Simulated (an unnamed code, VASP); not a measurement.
# What PBE and HSE06 cost for BSi40H24O8Cl3

The system is a slab of composition BSi40H24O8Cl3. A run at the HSE06-D3(BJ) level (76 atoms, 1×1×1 k mesh) finished in 5.5 s in the unnamed code, on one NVIDIA H100 GPU and 4 threads of an AMD EPYC 7R13 (Zen 3).

Cell: 76 atoms, edges of 10.862, 10.862 and 24.070 Å, angles of 90°. Single points, run with the unnamed code. Settings: a 1×1×1 k mesh; no spin polarisation. Each one ran with one NVIDIA H100 GPU and 4 threads of an AMD EPYC 7R13 (Zen 3).

| Method | Basis | Gap (eV) | Largest force (eV/Å) | Wall time | Notes |
| --- | --- | --- | --- | --- | --- |
| PBE-D3(BJ) | PAW, 420 eV | 1.33 | 0.291 | 1.7 s | also forces |
| r²SCAN+rVV10 | PAW, 500 eV | 1.56 | 0.497 | 10 s | also forces |
| HSE06-D3(BJ) | PAW, 420 eV | 2.08 | – | 5.5 s |  |

No ratio to PBE-D3(BJ) is drawn for r²SCAN+rVV10 or HSE06-D3(BJ), since the runs differ in settings. The gap is 0.75 eV wider with HSE06-D3(BJ) than with PBE-D3(BJ).

Cell: 76 atoms, edges of 10.862, 10.862 and 24.070 Å, angles of 90°. Its atoms' positions may differ from those above. Single points with forces and stress, run with VASP 6.6.1. Settings: a 1×1×1 k mesh; no spin polarisation.

| Method | Basis | Gap (eV) | Largest force (eV/Å) | Hardware | Notes |
| --- | --- | --- | --- | --- | --- |
| PBEsol | PAW (B, Cl, H, O, Si), 520 eV | 1.20 | 0.349 | 1 MPI rank, Intel Xeon (Emerald Rapids) |  |
| r²SCAN+rVV10 | PAW (B, Cl, H, O, Si), 580 eV | 1.55 | 0.492 | 1 MPI rank, AMD EPYC (Zen 5) |  |
| HSE06-D3(BJ) | PAW (B, Cl, H, O, Si), 520 eV | 2.08 | 0.589 | 1 × NVIDIA H100 + 4 MPI ranks, AMD EPYC 7R13 (Zen 3) | PRECFOCK = Fast; also fields on a grid |

From PBEsol to HSE06-D3(BJ) the gap goes from 1.20 to 2.08 eV.

Each step of the HSE06-D3(BJ) (VASP) run was launched with `mpirun -np 4 vasp_gam > vasp.out`.

Times are wall-clock times, each measured once on a host shared with other jobs, which makes it rough. Other jobs may have used the GPU too. The unnamed code was a development build of December 2026, and later builds may differ in speed. Gaps lie between the cell's highest filled and lowest empty level on the k mesh. Results belong to these settings; their convergence is not shown here.
